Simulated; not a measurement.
# What PBE and PBE0 cost for C2H10InN

C2H10InN has 14 atoms, and is taken here as neutral and with spin multiplicity 3, which need not be its ground state. A run at the PBE0-D4/def2-TZVP level (203 basis functions) took 18 s, on 4 threads of an Arm Neoverse V1. Every run below took under a minute.

Neighbour distances include: In–N 2.42 Å, C–N 1.47 Å, In–H 1.76 Å, N–H 1.03 Å. Single points, run with an electronic-structure code. Settings: def2-TZVP (203 functions); unrestricted; no search from other starts; core potential. Each run used 4 threads of an Arm Neoverse V1.
- PBE-D4 (started from an earlier run): 6.5 s; energy −326.75549 hartree
- r²SCAN-D4 (started from an earlier run): 24 s; energy −326.91978 hartree
- PBE0-D4: 18 s; energy −326.76607 hartree

No ratio to PBE-D4 is drawn for r²SCAN-D4 or PBE0-D4, because of different settings or a start from an earlier run.

The PBE0-D4 run was launched with `dft run in.yaml --threads 4 --pin off --events-out ev --progress --plain --max-ram 4787MiB`.

Each time is the wall time of a single run on a shared host, where other jobs can slow it. The program was a development build of December 2026, and later builds may differ in speed. Results belong to these settings; their convergence is not shown here.
